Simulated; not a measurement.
# The cost of calculations on GeN2H

GeN2H has 4 atoms, and is taken here as neutral and with spin multiplicity 6, which need not be its ground state. A run at the CCSDT(Q)/cc-pVDZ level (60 basis functions) needed 2.7 min, on 1 thread of an Arm Neoverse N1. Every run below took under five minutes.

Neighbour distances: Ge–N 1.96 Å, N–N 1.24 Å, N–H 1.03 Å. Single points, computed with an electronic-structure code. Settings: cc-pVDZ (60 functions); unrestricted. Each run used 1 thread of an Arm Neoverse N1.

| Method | Energy (hartree) | Correlation energy (hartree) | Dipole (D) | Wall time | Notes |
| --- | --- | --- | --- | --- | --- |
| PBE | −2186.34506 | – | – | 15 s |  |
| r²SCAN | −2186.72390 | – | 2.22 | 19 s | also forces |
| HF | −2184.61894 | – | – | 4.5 s |  |
| B3LYP | −2186.82148 | – | – | 5.5 s |  |
| HSE06 | −2186.39889 | – | – | 6.0 s |  |
| r²SCANh | −2186.71106 | – | – | 11 s |  |
| B2PLYP | −2186.26070 | – | – | 6.5 s | 16 frozen orbitals |
| RPA@PBE | −2185.10336 | −0.54171 | – | 24 s | 16 frozen orbitals |
| CCSD(T) | −2184.96002 | −0.34108 | – | 36 s | 16 frozen orbitals; also forces |
| CCSDT(Q) | −2184.96205 | −0.34310 | – | 2.7 min | 16 frozen orbitals |

No ratio to PBE is drawn for the higher levels, because of different settings or searches for a lower state. CCSDT(Q) lies 2.03 millihartree below CCSD(T).

The CCSDT(Q) run was launched with `dft run in.yaml --threads 1 --pin off --events-out ev --progress --plain --max-ram 2393MiB`.

Times are wall-clock times, each measured once on a shared host, where other jobs can slow it. The times of the program are those of a development build of December 2026. Unless noted, its times include a search for a lower state from other starts. Results belong to these settings; their convergence is not shown here.
